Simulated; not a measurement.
# Si10PO24 at 3 levels of theory: results, times and hardware

The system is a supercell of composition Si10PO24 with a charge of −1 per cell. A run at the HSE06 level (35 atoms, 1×1×1 shifted k mesh) needed 21 s, on 8 threads of an Arm Neoverse V2, building on an earlier run. Every run below took under a minute.

Cell: 35 atoms, edges of 7.454, 7.454 and 10.042 Å, angles of 70.3°, 70.3° and 71.4°, 13.75 Å³ per atom. Single points with forces, computed with an electronic-structure code. Settings: a 1×1×1 shifted k mesh; no spin polarisation. Each run used 8 threads of an Arm Neoverse V2.

| Method | Basis | Gap (eV) | Largest force (eV/Å) | Wall time | Notes |
| --- | --- | --- | --- | --- | --- |
| PBE | PAW (an earlier set), 550 eV | 2.81 | 0.020 | 3.7 s |  |
| r²SCAN | PAW (an earlier set), 500 eV | 3.40 | 0.797 | 4.9 s |  |
| HSE06 | PAW (an earlier set), 420 eV | 4.89 | 1.174 | 21 s | started from an earlier run; also populations and analysis of states |

No ratio to PBE is drawn for r²SCAN or HSE06, since the runs differ in settings.

The HSE06 run was launched with `dft run input.yaml --threads 8 --pin off --max-ram 19783MiB --backend cpu --events-out ev --progress --plain --runs-dir out`.

Times are wall-clock times, each measured once on a host shared with other jobs, which makes it rough. The times of the program are those of a development build of December 2026. Gaps lie between the cell's highest filled and lowest empty level on the k mesh. The 1×1×1 mesh is coarse, and a denser one would cost more. The results hold for the settings shown, and need not be converged.
